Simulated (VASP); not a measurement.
# The cost of calculations on Y2SiO5

The system is a periodic cell of composition Y2SiO5. A run at the r²SCAN level (32 atoms, 3×3×3 k mesh) took 5.9 min in VASP, on one NVIDIA H100 GPU and 4 MPI ranks on an AMD EPYC 7R13 (Zen 3). Every run below took under ten minutes.

Cell: 32 atoms, space group P2_1/c, edges of 9.037, 6.855 and 6.676 Å, angles of 90°, 105.9° and 90°, 12.43 Å³ per atom. Single points with forces, stress and field gradients, computed with VASP 6.6.1. Settings: no spin polarisation. Hardware for each run: one NVIDIA H100 GPU and 4 MPI ranks on an AMD EPYC 7R13 (Zen 3).
- PBE (plane waves to 520 eV with PAW (O, Si, Y_sv); 3×3×3 shifted mesh; symmetry off): 4.0 min; gap 4.99 eV, pressure 4.8 GPa, largest force 0.502 eV/Å
- r²SCAN (plane waves to 580 eV with PAW (O, Si, Y_sv); 3×3×3 mesh): 5.9 min; gap 5.45 eV, pressure 0.9 GPa, largest force 0.089 eV/Å

No cost ratio is given, since the runs differ in settings. The time of r²SCAN includes a first step with PBE, which took 3.2 min. A busy host probably lengthened the run of PBE.

Each step of the r²SCAN run was launched with `mpirun -np 4 vasp_std > vasp.out`.

Times are wall-clock times, each measured once on a shared host, where other jobs can slow it. Other jobs may have used the GPU too. Gaps are read on the k mesh, which can miss the band edges. The results hold for the settings shown, and need not be converged.
